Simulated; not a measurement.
Timings for C5H10OS: r²SCAN, CCSD(T) and more

C5H10OS (SMILES COC1(S)CCC1) has 17 atoms, and is taken here as neutral and with spin multiplicity 1. A run at the CCSD(T)/def2-SVP level (152 basis functions) finished in 79 s, on 2 threads of an Arm Neoverse V1.

Neighbour distances include: C–S 1.86 Å, C–O 1.39 to 1.41 Å, C–C 1.54 to 1.56 Å, S–H 1.35 Å. Single points, computed with an electronic-structure code. Each run used 2 threads of an Arm Neoverse V1.

Method   Basis                       Energy (hartree)  Correlation energy (hartree)  HOMO–LUMO gap (eV)  Dipole (D)  Wall time  Notes
PBE0     def2-SVPD (230 functions)   −669.17579        –                             7.33                1.08        15 s       also forces
MP2      def2-TZVPP (368 functions)  −668.89418        −1.27160                      –                   –           22 s       11 frozen orbitals
CCSD(T)  def2-SVP (152 functions)    −668.31343        −1.13073                      –                   –           79 s       11 frozen orbitals

No ratio to PBE0/def2-SVPD is drawn for MP2/def2-TZVPP or CCSD(T)/def2-SVP, since the runs differ in settings.

Another geometry was used too. Neighbour distances include: C–S 1.87 Å, C–O 1.38 to 1.41 Å, C–C 1.54 Å, S–H 1.33 Å. Single point, computed with an electronic-structure code. Settings: def2-SVP (152 functions); no search from other starts. r²SCAN-D4 took 4.8 s on 2 threads of an Arm Neoverse V1. Result: energy −669.41043 hartree, HOMO–LUMO gap 5.53 eV.

The CCSD(T)/def2-SVP run was launched with:
    dft run input.yaml --threads 2 --pin off --max-ram 5220MiB --events-out events.jsonl --progress --plain --runs-dir runs

Each time is the wall time of a single run on a shared host, where other jobs can slow it. The times of the program are those of a development build of December 2026. Unless noted, its times include a search for a lower state from other starts. The results hold for the settings shown, and need not be converged.
